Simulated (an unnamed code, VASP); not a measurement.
# How long does HSE06 take for MgGeAs2?

The system is a crystal of composition MgGeAs2. A run at the HSE06 level (8 atoms, 4×4×4 k mesh) needed 2.5 min in the unnamed code, on one NVIDIA H100 GPU and 2 threads of an AMD EPYC 7R13 (Zen 3).

Cell: 8 atoms, space group R3m, edges of 13.735 Å, angles of 17.5°, 25.64 Å³ per atom. Single points with forces, stress and bands on a path, computed with the unnamed code. Settings: no spin polarisation.

| Method | Basis | k mesh | Gap (eV) | Pressure (GPa) | Largest force (eV/Å) | Wall time | Hardware |
| --- | --- | --- | --- | --- | --- | --- | --- |
| PBE | PAW, 420 eV | 8×8×8 | none | 1.8 | 0.368 | 39 s | 2 threads, AMD EPYC 7R13 (Zen 3) |
| r²SCAN | PAW, 500 eV | 8×8×8 | none | 0.1 | 0.111 | 65 s | 2 threads, AMD EPYC 7R13 (Zen 3) |
| HSE06 | PAW, 420 eV | 4×4×4 | none | 0.0 | 0.112 | 2.5 min | 1 × NVIDIA H100 + 2 threads, AMD EPYC 7R13 (Zen 3) |

No ratio to PBE is drawn for r²SCAN or HSE06, since the runs differ in hardware or settings. A busy host probably lengthened the run of HSE06.

Another cell: 4 atoms, space group R3m, edges of 7.215 Å, angles of 33.3°, 25.21 Å³ per atom. Single points with forces and stress, run with VASP 6.6.1. Settings: no spin polarisation. Each one ran with 1 MPI rank on an AMD EPYC (Zen 5).

| Method | Basis | k mesh | Gap (eV) | Pressure (GPa) | Largest force (eV/Å) | Notes |
| --- | --- | --- | --- | --- | --- | --- |
| PBE | PAW (As, Ge_d, Mg), 600 eV | 8×8×8 | none | 2.0 | 0.277 |  |
| r²SCAN | PAW (As, Ge_d, Mg), 660 eV | 6×6×6 | none | 0.0 | 0.033 |  |
| HSE06 | PAW (As, Ge_d, Mg), 520 eV | 4×4×4 | none | 0.3 | 0.405 | also fields on a grid |

Starting cell: 4 atoms, space group R3m, edges of 7.278 Å, angles of 33.4°, 26.06 Å³ per atom. Relaxations of cell and atoms, computed with the unnamed code. Settings: a 6×6×6 k mesh; no spin polarisation. Each one ran with 2 threads of an Arm Neoverse V1.

| Method | Basis | Relaxed volume (Å³/atom) | Gap (eV) | Wall time | Notes |
| --- | --- | --- | --- | --- | --- |
| LDA | PAW, 420 eV | 24.34 | none | 25 s |  |
| r²SCAN | PAW, 500 eV | 25.21 | none | 97 s | also fields on a grid |

No cost ratio is given, since the runs differ in settings.

Starting cell: 4 atoms, space group R3m, edges of 7.215 Å, angles of 33.3°, 25.21 Å³ per atom. Relaxation of cell and atoms, run with the unnamed code. Further output: fields on a grid. Settings: plane waves to 420 eV with PAW; a 4×4×4 k mesh; no spin polarisation. HSE06 took 6.8 min on 2 threads of an Arm Neoverse V1. Result: relaxed volume 25.40 Å³/atom, no gap.

The HSE06 (unnamed code, relaxation) run was launched with `dft run input.yaml --threads 2 --pin off --max-ram 2211MiB --backend cpu --events-out ev --progress --plain --runs-dir out`.

Times are wall-clock times, each measured once on a host shared with other jobs, which makes it rough. Other jobs may have used the GPU too. The unnamed code was a development build of December 2026, and later builds may differ in speed. The results hold for the settings shown, and need not be converged.
